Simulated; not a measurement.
# C4H11FNSi at 3 levels of theory: results, times and hardware

C4H11FNSi (SMILES CC1(F)C[NH2+][SiH2]C1) has 18 atoms, and is taken here with a charge of +1 and with spin multiplicity 1. A run at the CCSD(T)/def2-SVP level (157 basis functions) took 12 s, on 4 threads of an Intel Xeon 6975P-C (Granite Rapids). Every run below took under a minute.

Neighbour distances include: Si–N 1.93 Å, Si–C 1.88 Å, C–F 1.41 Å, C–N 1.51 Å. Single points, run with an electronic-structure code. Hardware for each run: 4 threads of an Intel Xeon 6975P-C (Granite Rapids).

| Method | Basis | Energy (hartree) | Correlation energy (hartree) | Wall time | Notes |
| --- | --- | --- | --- | --- | --- |
| MP2 | def2-TZVPP (382 functions) | −601.90526 | −1.25642 | 6.9 s | 11 frozen orbitals |
| CCSD(T) | def2-SVP (157 functions) | −601.30068 | −1.11408 | 12 s | 11 frozen orbitals |

No cost ratio is given, since the runs differ in settings.

Another geometry was used too. Neighbour distances include: Si–N 1.94 Å, Si–C 1.89 Å, C–F 1.38 Å, C–N 1.47 Å. Single point, run with an electronic-structure code. Settings: def2-SVP (157 functions); no search from other starts. r²SCAN-D4 took 1.2 s on 4 threads of an Intel Xeon 6975P-C (Granite Rapids). Result: energy −602.39383 hartree.

The CCSD(T)/def2-SVP run was launched with `dft run input.yaml --threads 4 --pin off --max-ram 7830MiB --events-out events.jsonl --progress --plain --runs-dir runs`.

Each time is the wall time of a single run on a host shared with other jobs, which makes it rough. The program was a development build of December 2026, and later builds may differ in speed. Unless noted, its times include a search for a lower state from other starts. The results hold for the settings shown, and need not be converged.
